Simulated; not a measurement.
What HF and r²SCAN cost for C2H7BO

C2H7BO (SMILES CC1[BH2-][OH+]1) has 11 atoms, and is taken here as neutral and with spin multiplicity 1. A run at the r²SCAN-D4/def2-SVP level (91 basis functions) finished in 1.2 s, on 2 threads of an Arm Neoverse V2. Every run below took under ten seconds.

Neighbour distances include: C–O 1.48 Å, B–O 1.59 Å, C–C 1.51 Å, B–C 1.55 Å. Single points, computed with an electronic-structure code. Each run used 2 threads of an Arm Neoverse V2.

Method     Basis                    Energy (hartree)  Wall time  Notes
r²SCAN-D4  def2-SVP (91 functions)  −180.21656        1.2 s      no search from other starts
HF         STO-3G (27 functions)    −177.08983        0.10 s

No cost ratio is given, since the runs differ in settings.

The r²SCAN-D4/def2-SVP run was launched with:
    dft run input.yaml --threads 2 --pin off --max-ram 4350MiB --events-out events.jsonl --progress --plain --runs-dir runs

Times are wall-clock times, each measured once on a host shared with other jobs, which makes it rough. The times of the program are those of a development build of December 2026. Unless noted, its times include a search for a lower state from other starts. The results hold for the settings shown, and need not be converged.
